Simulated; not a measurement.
How long does CCSD(T) take for C2F6S?

C2F6S (SMILES FC(F)(F)SC(F)(F)F) has 9 atoms, and is taken here as neutral and with spin multiplicity 1. A run at the CCSD(T)/def2-TZVPP level (290 basis functions) needed 19 s, on one NVIDIA H100 GPU and 2 threads of an AMD EPYC 7R13 (Zen 3). Every run below took under a minute.

Neighbour distances: C–S 1.82 Å, C–F 1.33 Å. Single points, computed with an electronic-structure code. Each one ran with one NVIDIA H100 GPU and 2 threads of an AMD EPYC 7R13 (Zen 3).

Method      Basis                       Energy (hartree)  Correlation energy (hartree)  HOMO–LUMO gap (eV)  Dipole (D)  Wall time  Notes
BLYP-D4     def2-TZVPP (290 functions)  −1073.72630       –                             5.36                –           4.1 s
revPBE-D4   def2-TZVPP (290 functions)  −1073.50237       –                             5.45                –           3.2 s
B97M-V      def2-TZVPP (290 functions)  −1073.46038       –                             6.13                –           8.0 s
r²SCAN-D4   def2-TZVPP (290 functions)  −1073.47524       –                             5.92                0.52        7.5 s      also forces
HSE06-D4    def2-TZVPP (290 functions)  −1072.96054       –                             7.06                –           14 s
PBE0-D4     def2-TZVPP (290 functions)  −1072.99499       –                             7.85                –           3.7 s
r²SCANh-D4  def2-TZVPP (290 functions)  −1073.43425       –                             6.82                –           4.3 s
B2PLYP      def2-TZVPP (290 functions)  −1073.27086       –                             –                   –           7.5 s      13 frozen orbitals
MP2         def2-QZVPP (526 functions)  −1072.38750       −2.14670                      –                   –           11 s       13 frozen orbitals
RPA@PBE     def2-TZVPP (290 functions)  −1073.02337       −2.94735                      –                   –           6.0 s      13 frozen orbitals
CCSD(T)     def2-TZVPP (290 functions)  −1072.24830       −2.04740                      –                   –           19 s       13 frozen orbitals

No ratio to BLYP-D4/def2-TZVPP is drawn for the higher levels, because of different settings or a GPU on a shared host.

The CCSD(T)/def2-TZVPP run was launched with:
    dft run in.yaml --threads 2 --pin off --events-out ev --progress --plain --max-ram 32768MiB --backend cuda --devices 0, --max-vram 18GiB

Each time is the wall time of a single run on a shared host, where other jobs can slow it. Other jobs may have used the GPU too. The times of the program are those of a development build of December 2026. Unless noted, its times include a search for a lower state from other starts. Results belong to these settings; their convergence is not shown here.
